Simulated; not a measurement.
# What PBE and CCSD(T) cost for C2H5BCl

C2H5BCl (SMILES [CH2+]CBCl) has 9 atoms, and is taken here with a charge of +1 and with spin multiplicity 1. A run at the CCSD(T)/def2-TZVPP level (205 basis functions) finished in 48 s, on 2 threads of an AMD EPYC 7B13 (Zen 3). Every run below took under a minute.

Neighbour distances include: B–Cl 1.68 Å, C–C 1.36 Å, B–C 1.79 Å, C–H 1.08 to 1.10 Å. Single points, computed with an electronic-structure code. Settings: def2-TZVPP (205 functions). Each run used 2 threads of an AMD EPYC 7B13 (Zen 3).
- PBE-D4: 1.8 s; energy −563.67379 hartree
- r²SCAN-D4: 3.4 s; energy −563.91406 hartree
- B3LYP-D4: 2.2 s; energy −564.04349 hartree
- PBE0-D4: 2.5 s; energy −563.72764 hartree, HOMO–LUMO gap 5.36 eV
- ωB97M-V: 7.0 s; energy −563.93015 hartree
- CCSD(T) (8 frozen orbitals): 48 s; energy −563.27698 hartree, correlation energy −0.67786 hartree

On like hardware and at like settings, r²SCAN-D4 took about 1.9 times as long as PBE-D4, ωB97M-V about 3.9 times and CCSD(T) about 27 times.

The CCSD(T) run was launched with `dft run in.yaml --threads 2 --pin off --events-out ev --progress --plain --max-ram 4352MiB`.

Each time is the wall time of a single run on a shared host, where other jobs can slow it. The times of the program are those of a development build of December 2026. Unless noted, its times include a search for a lower state from other starts. Results belong to these settings; their convergence is not shown here.
